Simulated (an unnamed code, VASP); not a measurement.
What PBE and HSE06 cost for NaZr31O64

The system is a supercell of composition NaZr31O64 with a charge of −3 per cell. A run at the HSE06 level (96 atoms, 1×1×1 k mesh) needed 2.3 min in the unnamed code, on 8 threads of an Intel Xeon Platinum 8488C (Sapphire Rapids), building on an earlier run.

Cell: 96 atoms, edges of 10.241, 10.241 and 10.568 Å, angles of 90°, 11.55 Å³ per atom. Single points with forces, run with the unnamed code. Settings: a 1×1×1 k mesh; no spin polarisation. Each run used 8 threads of an Intel Xeon Platinum 8488C (Sapphire Rapids).

Method  Basis                         Gap (eV)  Largest force (eV/Å)  Wall time  Notes
PBE     PAW (an earlier set), 420 eV  4.04      0.027                 6.3 s      started from an earlier run
r²SCAN  PAW (an earlier set), 500 eV  4.55      0.080                 19 s
HSE06   PAW (an earlier set), 420 eV  5.68      0.260                 2.3 min    started from an earlier run; also populations and analysis of states

No ratio to PBE is drawn for r²SCAN or HSE06, since the runs differ in settings. The gap is 1.64 eV wider with HSE06 than with PBE.

The cell is the same as above. Single point with forces and stress, computed with VASP 6.6.1. Settings: plane waves to 580 eV with PAW (Na_pv, O, Zr_sv); a 1×1×1 k mesh; no spin polarisation. r²SCAN result: largest force 0.048 eV/Å.

The HSE06 run was launched with:
    dft run input.yaml --threads 8 --pin off --max-ram 19783MiB --backend cpu --events-out ev --progress --plain --runs-dir out

Each time is the wall time of a single run on a shared host, where other jobs can slow it. The unnamed code was a development build of December 2026, and later builds may differ in speed. Gaps lie between the cell's highest filled and lowest empty level on the k mesh. The results hold for the settings shown, and need not be converged.
